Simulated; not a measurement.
# SrGa: results and run times by method

The system is a crystal of composition SrGa. A run at the r²SCAN level (2 atoms, 7×7×7 k mesh) finished in 1.7 s, on 2 threads of an Intel Xeon 6975P-C (Granite Rapids).

Cell: 2 atoms, space group Pm-3m, edges of 3.729 Å, angles of 90°, 25.92 Å³ per atom. Single points with forces, stress and bands on a path, run with an electronic-structure code. Settings: a 7×7×7 k mesh; no spin polarisation. Each run used 2 threads of an Intel Xeon 6975P-C (Granite Rapids).

| Method | Basis | Gap (eV) | Pressure (GPa) | Wall time |
| --- | --- | --- | --- | --- |
| PBE | PAW, 420 eV | none | 5.3 | 0.82 s |
| revPBE | PAW, 420 eV | none | 6.6 | 0.85 s |
| r²SCAN | PAW, 500 eV | none | 4.8 | 1.7 s |

No ratio to PBE is drawn for r²SCAN, since the runs differ in settings.

The r²SCAN run was launched with `dft run input.yaml --threads 2 --pin off --max-ram 5632MiB --backend cpu --events-out ev --progress --plain --runs-dir out`.

Times are wall-clock times, each measured once on a host shared with other jobs, which makes it rough. The program was a development build of December 2026, and later builds may differ in speed. Results belong to these settings; their convergence is not shown here.
